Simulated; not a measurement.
# BSnH5O2: results and run times by method

BSnH5O2 (SMILES OB[O][SnH3]) has 9 atoms, and is taken here as neutral and with spin multiplicity 1. A run at the CCSD(T)/def2-TZVPP level (213 basis functions) finished in 1.9 min, on 4 threads of an Arm Neoverse V1.

Neighbour distances include: Sn–O 1.99 Å, B–O 1.34 to 1.37 Å, Sn–H 1.70 Å, O–H 0.96 Å. Single points, run with an electronic-structure code. Settings: core potential. Each one ran with 4 threads of an Arm Neoverse V1.

| Method | Basis | Energy (hartree) | Correlation energy (hartree) | HOMO–LUMO gap (eV) | Dipole (D) | Wall time | Notes |
| --- | --- | --- | --- | --- | --- | --- | --- |
| PBE-D4 | def2-TZVPP (213 functions) | −392.56718 | – | 5.99 | 1.47 | 1.9 s | also forces |
| r²SCAN-D4 | def2-TZVPP (213 functions) | −392.76752 | – | 6.70 | 1.50 | 3.9 s | also forces |
| PBE0-D4 | def2-TZVPP (213 functions) | −392.58546 | – | 8.22 | – | 2.2 s |  |
| ωB97M-V | def2-TZVPP (213 functions) | −392.66444 | – | 11.95 | 1.54 | 9.0 s | also forces |
| ωB97X-V | def2-TZVPP (213 functions) | −392.70338 | – | 12.43 | – | 6.0 s |  |
| B2PLYP | def2-TZVPP (213 functions) | −392.44476 | – | – | – | 4.1 s | 7 frozen orbitals |
| MP2 | def2-QZVPP (403 functions) | −392.03339 | −1.16820 | – | – | 14 s | 7 frozen orbitals |
| CCSD(T) | def2-TZVPP (213 functions) | −391.81355 | −0.95950 | – | – | 1.9 min | 7 frozen orbitals |

On like hardware and at like settings, r²SCAN-D4/def2-TZVPP took about 2.0 times as long as PBE-D4/def2-TZVPP, and ωB97M-V/def2-TZVPP about 4.6 times. No ratio to PBE-D4/def2-TZVPP is drawn for the other higher levels, since the runs differ in settings.

The CCSD(T)/def2-TZVPP run was launched with `dft run in.yaml --threads 4 --pin off --events-out ev --progress --plain --max-ram 10444MiB`.

Times are wall-clock times, each measured once on a host shared with other jobs, which makes it rough. The times of the program are those of a development build of December 2026. Unless noted, its times include a search for a lower state from other starts. Results belong to these settings; their convergence is not shown here.
